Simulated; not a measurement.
# The cost of calculations on CH3ClSi2

CH3ClSi2 has 7 atoms, and is taken here as neutral and with spin multiplicity 1. A run at the CCSD(T)/def2-TZVP level (160 basis functions) needed 21 s, on 2 threads of an Arm Neoverse V2. Every run below took under a minute.

Neighbour distances include: Si–Cl 2.10 Å, Si–Si 2.58 Å, Si–C 1.77 to 1.80 Å, Si–H 1.49 to 1.60 Å. Single points, computed with an electronic-structure code. Each run used 2 threads of an Arm Neoverse V2.
- PBE0 (def2-TZVPD, 196 functions; also forces): 6.0 s; energy −1078.68271 hartree, HOMO–LUMO gap 5.36 eV, dipole 1.46 D
- CCSD(T) (def2-TZVP, 160 functions; 16 frozen orbitals): 21 s; energy −1077.64141 hartree, correlation energy −0.63996 hartree

No ratio is drawn from the two times, since the runs differ in settings.

The CCSD(T)/def2-TZVP run was launched with `dft run input.yaml --threads 2 --pin off --max-ram 4350MiB --events-out events.jsonl --progress --plain --runs-dir runs`.

Each time is the wall time of a single run on a shared host, where other jobs can slow it. The program was a development build of December 2026, and later builds may differ in speed. Unless noted, its times include a search for a lower state from other starts. Results belong to these settings; their convergence is not shown here.
